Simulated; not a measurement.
What LDA and r²SCAN cost for W18Si36

The system is a supercell of composition W18Si36. A run at the r²SCAN level (54 atoms, 4×4×4 k mesh) needed 24 s, on 8 threads of an Intel Xeon 6975P-C (Granite Rapids).

Cell: 54 atoms, edges of 9.557, 9.557 and 7.771 Å, angles of 90°, 13.14 Å³ per atom. Single point with forces, run with an electronic-structure code. Settings: plane waves to 420 eV with PAW; a 4×4×4 k mesh; no spin polarisation. LDA took 41 s on 8 threads of an Arm Neoverse N1. Result: no gap, largest force 0.020 eV/Å.

Another structure of this composition: 54 atoms, edges of 9.635, 9.635 and 7.804 Å, angles of 90°, 13.42 Å³ per atom. Single point with forces, run with an electronic-structure code. Settings: plane waves to 500 eV with PAW; a 4×4×4 k mesh; no spin polarisation. r²SCAN took 24 s on 8 threads of an Intel Xeon 6975P-C (Granite Rapids). Result: no gap, largest force 0.030 eV/Å.

The r²SCAN run was launched with:
    dft run input.yaml --threads 8 --pin off --max-ram 26624MiB --backend cpu --events-out ev --progress --plain --runs-dir out

Times are wall-clock times, each measured once on a shared host, where other jobs can slow it. The times of the program are those of a development build of December 2026. Results belong to these settings; their convergence is not shown here.
